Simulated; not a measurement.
# LiBSiH4O at 6 levels of theory: results, times and hardware

LiBSiH4O has 8 atoms, and is taken here as neutral and with spin multiplicity 1. A run at the CCSD(T)/def2-TZVPP level (179 basis functions) needed 38 s, on 2 threads of an Arm Neoverse V2. Every run below took under a minute.

Neighbour distances include: B–Si 1.90 Å, Li–O 1.86 Å, Li–B 2.18 Å, Si–H 1.49 Å. Single points, computed with an electronic-structure code. Settings: def2-TZVPP (179 functions). Each run used 2 threads of an Arm Neoverse V2.

| Method | Energy (hartree) | Correlation energy (hartree) | HOMO–LUMO gap (eV) | Wall time | Notes |
| --- | --- | --- | --- | --- | --- |
| PBE-D4 | −399.14604 | – | – | 2.3 s |  |
| r²SCAN-D4 | −399.34853 | – | – | 4.1 s |  |
| B3LYP-D4 | −399.48624 | – | – | 2.6 s |  |
| PBE0-D4 | −399.18047 | – | 3.11 | 2.5 s |  |
| ωB97M-V | −399.36302 | – | – | 9.0 s |  |
| CCSD(T) | −398.77991 | −0.58138 | – | 38 s | 7 frozen orbitals |

At the same numerical settings on the same kind of machine, r²SCAN-D4 took about 1.8 times as long as PBE-D4, ωB97M-V about 4.0 times and CCSD(T) about 17 times.

The CCSD(T) run was launched with `dft run in.yaml --threads 2 --pin off --events-out ev --progress --plain --max-ram 4352MiB`.

Each time is the wall time of a single run on a shared host, where other jobs can slow it. The times of the program are those of a development build of December 2026. Unless noted, its times include a search for a lower state from other starts. The results hold for the settings shown, and need not be converged.
